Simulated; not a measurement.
# C3H4AlF at 11 levels of theory: results, times and hardware

C3H4AlF (SMILES [CH3][Al]1[CH]=[C]1F) has 9 atoms, and is taken here as neutral and with spin multiplicity 1. A run at the CCSD(T)/def2-TZVPP level (222 basis functions) took 2.4 min, on 2 threads of an Arm Neoverse V2. Every run below took under five minutes.

Neighbour distances: Al–C 1.86 to 1.94 Å, C–F 1.33 Å, C–C 1.36 Å, C–H 1.09 Å. Single points, run with an electronic-structure code. Hardware for each run: 2 threads of an Arm Neoverse V2.

| Method | Basis | Energy (hartree) | Correlation energy (hartree) | HOMO–LUMO gap (eV) | Dipole (D) | Wall time | Notes |
| --- | --- | --- | --- | --- | --- | --- | --- |
| LDA | def2-TZVPP (222 functions) | −456.25583 | – | 4.52 | – | 1.6 s |  |
| BLYP-D4 | def2-TZVPP (222 functions) | −458.98694 | – | 4.53 | – | 2.7 s |  |
| B97M-V | def2-TZVPP (222 functions) | −458.94046 | – | 5.07 | – | 14 s |  |
| r²SCAN-D4 | def2-TZVPP (222 functions) | −458.89116 | – | 5.26 | 3.09 | 7.5 s | also forces |
| CAM-B3LYP-D4 | def2-TZVPP (222 functions) | −458.94594 | – | 8.83 | – | 4.7 s |  |
| HSE06-D4 | def2-TZVPP (222 functions) | −458.66179 | – | 5.85 | – | 4.4 s |  |
| PBE0-D4 | def2-TZVPP (222 functions) | −458.67874 | – | 6.62 | – | 4.0 s |  |
| B2PLYP | def2-TZVPP (222 functions) | −458.75111 | – | – | – | 7.5 s | 9 frozen orbitals |
| MP2 | def2-QZVPP (418 functions) | −458.19140 | −0.86211 | – | – | 27 s | 9 frozen orbitals |
| RPA@PBE | def2-TZVPP (222 functions) | −458.54842 | −1.29272 | – | – | 9.5 s | 9 frozen orbitals |
| CCSD(T) | def2-TZVPP (222 functions) | −458.17797 | −0.86504 | – | – | 2.4 min | 9 frozen orbitals |

With matching settings and hardware, B2PLYP/def2-TZVPP took about 4.7 times as long as LDA/def2-TZVPP, RPA@PBE/def2-TZVPP about 5.9 times and CCSD(T)/def2-TZVPP about 89 times. No ratio to LDA/def2-TZVPP is drawn for r²SCAN-D4/def2-TZVPP or MP2/def2-QZVPP, since the runs differ in settings.

The CCSD(T)/def2-TZVPP run was launched with `dft run in.yaml --threads 2 --pin off --events-out ev --progress --plain --max-ram 4352MiB`.

Each time is the wall time of a single run on a shared host, where other jobs can slow it. The times of the program are those of a development build of December 2026. Unless noted, its times include a search for a lower state from other starts. The results hold for the settings shown, and need not be converged.
